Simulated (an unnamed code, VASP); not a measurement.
# Timings for YHSe: PBE, G₀W₀@PBE and more

The system is a crystal of composition YHSe. A run at the G₀W₀@PBE level (3 atoms, 6×6×4 k mesh) finished in 2.9 min in the unnamed code, on 2 threads of an Arm Neoverse V1.

Cell: 3 atoms, space group P-6m2, edges of 3.839, 3.839 and 3.919 Å, angles of 90°, 90° and 120°, 16.67 Å³ per atom. Single points, computed with the unnamed code. Settings: no spin polarisation.

| Method | Basis | k mesh | Gap (eV) | Pressure (GPa) | Wall time | Hardware | Notes |
| --- | --- | --- | --- | --- | --- | --- | --- |
| PBE | PAW, 420 eV | 12×12×6 | 1.56 | 0.2 | 9.2 s | 2 threads, Arm Neoverse N1 | also forces, stress and bands on a path |
| r²SCAN | PAW, 500 eV | 12×12×6 | 2.07 | 0.0 | 18 s | 2 threads, Arm Neoverse N1 | also forces, stress, bands on a path and fields on a grid |
| HF | PAW, 420 eV | 6×6×4 | 8.33 | 8.6 | 1.9 min | 2 threads, Arm Neoverse N1 | also forces, stress and bands on a path |
| HSE06 | PAW, 420 eV | 6×6×4 | 2.31 | −0.9 | 99 s | 2 threads, Arm Neoverse N1 | also forces, stress and bands on a path |
| PBE0 | PAW, 420 eV | 6×6×4 | 2.94 | −0.8 | 97 s | 2 threads, Arm Neoverse N1 | also forces, stress and bands on a path |
| G₀W₀@HSE06 | PAW, 420 eV | 6×6×4 | 2.77 | – | 4.2 min | 2 threads, Arm Neoverse V1 | 188 empty bands; screening to 140 eV; contour deformation |
| G₀W₀@LDA | PAW, 420 eV | 6×6×4 | 2.43 | – | 2.7 min | 2 threads, Arm Neoverse V1 | 188 empty bands; screening to 140 eV; contour deformation |
| G₀W₀@PBE | PAW, 420 eV | 6×6×4 | 2.45 | – | 2.9 min | 2 threads, Arm Neoverse V1 | 188 empty bands; screening to 140 eV; contour deformation |

At the same numerical settings on the same kind of machine, PBE0 took about 0.85 times as long as HF. A ratio under one can come from fewer iterations or a quieter host. No ratio to HF is drawn for G₀W₀@HSE06, G₀W₀@LDA or G₀W₀@PBE, since the runs differ in hardware and settings. The 2.77 eV of G₀W₀@HSE06 is a quasiparticle gap; its starting point has 2.31 eV.

Starting cell: 3 atoms, space group P-6m2, edges of 3.841, 3.841 and 3.916 Å, angles of 90°, 90° and 120°, 16.68 Å³ per atom. Relaxations of cell and atoms, computed with VASP 6.6.1. Settings: a 10×10×8 k mesh; no spin polarisation.

| Method | Basis | Relaxed volume (Å³/atom) | Gap (eV) |
| --- | --- | --- | --- |
| PBEsol | PAW (H, Se, Y_sv), 500 eV | 16.00 | 1.36 |
| r²SCAN | PAW (H, Se, Y_sv), 600 eV | 16.67 | 2.07 |

Starting cell: 3 atoms, space group P-6m2, edges of 3.839, 3.839 and 3.919 Å, angles of 90°, 90° and 120°, 16.67 Å³ per atom. Relaxation of cell and atoms, run with VASP 6.6.1. Settings: plane waves to 500 eV with PAW (H, Se, Y_sv); a 6×6×4 k mesh; no spin polarisation. HSE06 result: relaxed volume 16.45 Å³/atom, gap 2.29 eV.

The G₀W₀@PBE run was launched with `dft run input.yaml --threads 2 --pin off --max-ram 3686MiB --backend cpu --events-out ev --progress --plain --runs-dir out`.

Times are wall-clock times, each measured once on a shared host, where other jobs can slow it. The unnamed code was a development build of December 2026, and later builds may differ in speed. Gaps are read on the k mesh, which can miss the band edges. Results belong to these settings; their convergence is not shown here.
